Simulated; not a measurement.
# C3H5F2In at 2 levels of theory: results, times and hardware

C3H5F2In has 11 atoms, and is taken here as neutral and with spin multiplicity 1. A run at the r²SCAN-D4/def2-SVP level (121 basis functions) finished in 3.0 s, on 2 threads of an Arm Neoverse V1. Every run below took under ten seconds.

Neighbour distances include: In–F 2.03 Å, In–C 2.36 to 2.60 Å, C–F 1.40 Å, C–C 1.49 Å. Single points, run with an electronic-structure code. Hardware for each run: 2 threads of an Arm Neoverse V1.

| Method | Basis | Energy (hartree) | HOMO–LUMO gap (eV) | Wall time | Notes |
| --- | --- | --- | --- | --- | --- |
| r²SCAN-D4 | def2-SVP (121 functions) | −506.78964 | 3.30 | 3.0 s | no search from other starts; core potential |
| HF | STO-3G (57 functions) | −5994.01434 | – | 1.1 s |  |

No ratio is drawn from the two times, since the runs differ in settings.

The r²SCAN-D4/def2-SVP run was launched with `dft run input.yaml --threads 2 --pin off --max-ram 5220MiB --events-out events.jsonl --progress --plain --runs-dir runs`.

Times are wall-clock times, each measured once on a shared host, where other jobs can slow it. The program was a development build of December 2026, and later builds may differ in speed. Unless noted, its times include a search for a lower state from other starts. Results belong to these settings; their convergence is not shown here.
